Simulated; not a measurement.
# Timings for YGa3B4O12: PBE and r²SCAN

The system is a crystal of composition YGa3B4O12. A run at the r²SCAN level (20 atoms, 4×4×4 k mesh) finished in 28 s, on 1 thread of an Intel Xeon 6975P-C (Granite Rapids).

Cell: 20 atoms, space group R32, edges of 6.063 Å, angles of 104.1°, 9.92 Å³ per atom. Single points with forces, stress, populations and field gradients, run with an electronic-structure code. Settings: a 4×4×4 k mesh; no spin polarisation. Each run used 1 thread of an Intel Xeon 6975P-C (Granite Rapids).
- PBE (plane waves to 420 eV with PAW): 15 s; gap 4.39 eV, pressure 0.0 GPa, largest force 0.187 eV/Å
- r²SCAN (plane waves to 500 eV with PAW): 28 s; gap 5.09 eV, pressure −6.4 GPa, largest force 0.201 eV/Å

No cost ratio is given, since the runs differ in settings.

The r²SCAN run was launched with `dft run input.yaml --threads 1 --pin off --max-ram 2560MiB --backend cpu --events-out ev --progress --plain --runs-dir out`.

Times are wall-clock times, each measured once on a shared host, where other jobs can slow it. The program was a development build of December 2026, and later builds may differ in speed. Gaps are read on the k mesh, which can miss the band edges. The results hold for the settings shown, and need not be converged.
